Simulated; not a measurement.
# NbSiH4OCl5 at 10 levels of theory: results, times and hardware

NbSiH4OCl5 has 12 atoms, and is taken here as neutral and with spin multiplicity 1. A run at the CCSD(T)/def2-TZVPP level needed 24 s, on one NVIDIA H100 GPU and 2 threads of an AMD EPYC 7R13 (Zen 3). Every run below took under a minute.

Neighbour distances include: Nb–Cl 2.27 to 2.70 Å, Nb–O 2.00 Å, Si–O 1.70 Å, Nb–H 2.37 Å. The geometry comes from a search for a transition state. Single points, run with an electronic-structure code. Settings: def2-TZVPP; core potential.

| Method | Energy (hartree) | Dipole (D) | Wall time | Hardware | Notes |
| --- | --- | --- | --- | --- | --- |
| LDA | −2716.31217 | 2.86 | 3.5 s | 8 threads, Intel Xeon Platinum 8488C (Sapphire Rapids) | also forces |
| PBE-D4 | −2724.41826 | 2.79 | 4.5 s | 8 threads, Intel Xeon Platinum 8488C (Sapphire Rapids) | also forces |
| B97M-V | −2724.86698 | 2.70 | 10 s | 8 threads, Intel Xeon Platinum 8488C (Sapphire Rapids) | also forces |
| r²SCAN-D4 | −2725.37927 | 2.88 | 7.1 s | 8 threads, Intel Xeon Platinum 8488C (Sapphire Rapids) | also forces |
| B3LYP-D4 | −2725.67914 | 2.86 | 10 s | 8 threads, Intel Xeon Platinum 8488C (Sapphire Rapids) | also forces |
| PBE0-D4 | −2724.57542 | 2.90 | 9.9 s | 8 threads, Intel Xeon Platinum 8488C (Sapphire Rapids) | also forces |
| ωB97M-V | −2725.27747 | 2.87 | 17 s | 8 threads, Intel Xeon Platinum 8488C (Sapphire Rapids) | also forces |
| B2PLYP | −2724.63612 | – | 11 s | 8 threads, Intel Xeon Platinum 8488C (Sapphire Rapids) |  |
| MP2 | −2722.20850 | – | 9.1 s | 8 threads, Intel Xeon Platinum 8488C (Sapphire Rapids) |  |
| CCSD(T) | −2722.35679 | – | 24 s | 1 × NVIDIA H100 + 2 threads, AMD EPYC 7R13 (Zen 3) |  |

On like hardware and at like settings, r²SCAN-D4 took about 1.6 times as long as PBE-D4, and ωB97M-V about 3.8 times. No ratio to PBE-D4 is drawn for B2PLYP, MP2 or CCSD(T), since the runs differ in hardware or settings.

The MP2 run was launched with `dft run input.yaml --threads 8 --pin off --max-ram 18432MiB --backend cpu --events-out ev --progress --plain --runs-dir out`.

Times are wall-clock times, each measured once on a shared host, where other jobs can slow it. Other jobs may have used the GPU too. The times of the program are those of a development build of December 2026. Unless noted, its times include a search for a lower state from other starts. Results belong to these settings; their convergence is not shown here.
